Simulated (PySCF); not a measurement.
# The cost of calculations on UO2

UO2 has 3 atoms, and is taken here with a charge of +1 and with spin multiplicity 2. A run at the B3LYP level (115 basis functions) needed 4.9 s in PySCF, on 4 threads of an AMD EPYC 7B13 (Zen 3), building on an earlier run. Every run below took under ten seconds.

Neighbour distances: U–O 1.74 Å. Single points with forces, run with PySCF 2.14.0. Settings: U Stuttgart RSC 1997 with ECP60, O def2-SVP (115 functions); unrestricted; density fitting; started from an earlier run. Each run used 4 threads of an AMD EPYC 7B13 (Zen 3).
- B3LYP: 4.9 s; energy −627.18640 hartree
- CAM-B3LYP: 9.0 s; energy −627.02220 hartree

No cost ratio is given, because of a start from an earlier run.

The B3LYP run was launched with `OMP_NUM_THREADS=4 python run.py`.

Each time is the wall time of a single run on a shared host, where other jobs can slow it. Results belong to these settings; their convergence is not shown here.
